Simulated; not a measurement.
# Timings for C2HNO: RPBE, RPA@HF and more

C2HNO (SMILES N#CC=O) has 5 atoms, and is taken here as neutral and with spin multiplicity 3, which need not be its ground state. A run at the RPA@HF/6-31++G** level (78 basis functions) needed 1.5 s, on 2 threads of an Arm Neoverse V2. Every run below took under ten seconds.

Neighbour distances: C–O 1.19 Å, C–N 1.15 Å, C–C 1.47 Å, C–H 1.10 Å. Single points, computed with an electronic-structure code. Settings: unrestricted. Each one ran with 2 threads of an Arm Neoverse V2.
- RPBE (def2-SVPD, 91 functions; also forces): 5.5 s; energy −206.49142 hartree, dipole 3.02 D
- PBE0-D4 (STO-3G, 21 functions): 0.40 s; energy −203.68185 hartree
- RPA@HF (6-31++G**, 78 functions; 4 frozen orbitals): 1.5 s; energy −206.08983 hartree, correlation energy −0.57856 hartree

No ratio to RPBE/def2-SVPD is drawn for PBE0-D4/STO-3G or RPA@HF/6-31++G**, since the runs differ in settings.

The RPA@HF/6-31++G** run was launched with `dft run in.yaml --threads 2 --pin off --events-out ev --progress --plain --max-ram 4352MiB`.

Times are wall-clock times, each measured once on a shared host, where other jobs can slow it. The times of the program are those of a development build of December 2026. Unless noted, its times include a search for a lower state from other starts. The results hold for the settings shown, and need not be converged.
